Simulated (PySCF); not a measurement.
# How long does PBE0 take for C6H12O2?

C6H12O2 (SMILES CCOCCC(C)=O) has 20 atoms, and is taken here as neutral and with spin multiplicity 1. An NMR calculation at the PBE0/pcSseg-1 level (196 basis functions) needed 32 s in PySCF, on 1 thread of an AMD EPYC 7R13 (Zen 3). Every run below took under a minute.

Neighbour distances: C–O 1.21 to 1.41 Å, C–C 1.50 to 1.53 Å, C–H 1.09 to 1.10 Å. NMR calculations with field gradients, computed with PySCF 2.14.0 (with in-house routines). Settings: density fitting. Each one ran with 1 thread of an AMD EPYC 7R13 (Zen 3).

| Method | Basis | Mean C shielding (ppm) | Mean H shielding (ppm) | HOMO–LUMO gap (eV) | Wall time | Notes |
| --- | --- | --- | --- | --- | --- | --- |
| B97-D | 3-21G (96 functions) | 138.0 | 30.46 | 4.17 | 10 s | continuum solvent, tetrahydrofuran; also a triplet excitation |
| PBE0 | pcSseg-1 (196 functions) | 110.7 | 29.17 | 6.78 | 32 s |  |

No ratio is drawn from the two times, since the runs differ in settings.

Times are wall-clock times, each measured once on a host shared with other jobs, which makes it rough. The results hold for the settings shown, and need not be converged.
